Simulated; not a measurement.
Si11AsN15: results and run times by method

The system is a supercell of composition Si11AsN15 with a charge of +2 per cell. A run at the HSE06 level (27 atoms, 1×1×1 shifted k mesh) took 17 s, on 8 threads of an Arm Neoverse N1, building on an earlier run. Every run below took under a minute.

Cell: 27 atoms, edges of 7.663, 7.663 and 5.852 Å, angles of 90°, 90° and 120°, 11.02 Å³ per atom. Single points with forces, computed with an electronic-structure code. Settings: a 1×1×1 shifted k mesh; no spin polarisation. Hardware for each run: 8 threads of an Arm Neoverse N1.

Method  Basis                         Gap (eV)  Largest force (eV/Å)  Wall time  Notes
LDA     PAW (an earlier set), 420 eV  3.71      0.468                 2.4 s
PBE     PAW (an earlier set), 550 eV  3.81      0.009                 3.3 s
r²SCAN  PAW (an earlier set), 500 eV  4.32      0.545                 4.9 s
HSE06   PAW (an earlier set), 420 eV  5.22      0.736                 17 s       started from an earlier run; also populations and analysis of states

No ratio to PBE is drawn for r²SCAN or HSE06, since the runs differ in settings. The gap is 1.51 eV wider with HSE06 than with LDA.

The HSE06 run was launched with:
    dft run input.yaml --threads 8 --pin off --max-ram 19783MiB --backend cpu --events-out ev --progress --plain --runs-dir out

Times are wall-clock times, each measured once on a host shared with other jobs, which makes it rough. The program was a development build of December 2026, and later builds may differ in speed. Gaps lie between the cell's highest filled and lowest empty level on the k mesh. The 1×1×1 mesh is coarse, and a denser one would cost more. Results belong to these settings; their convergence is not shown here.
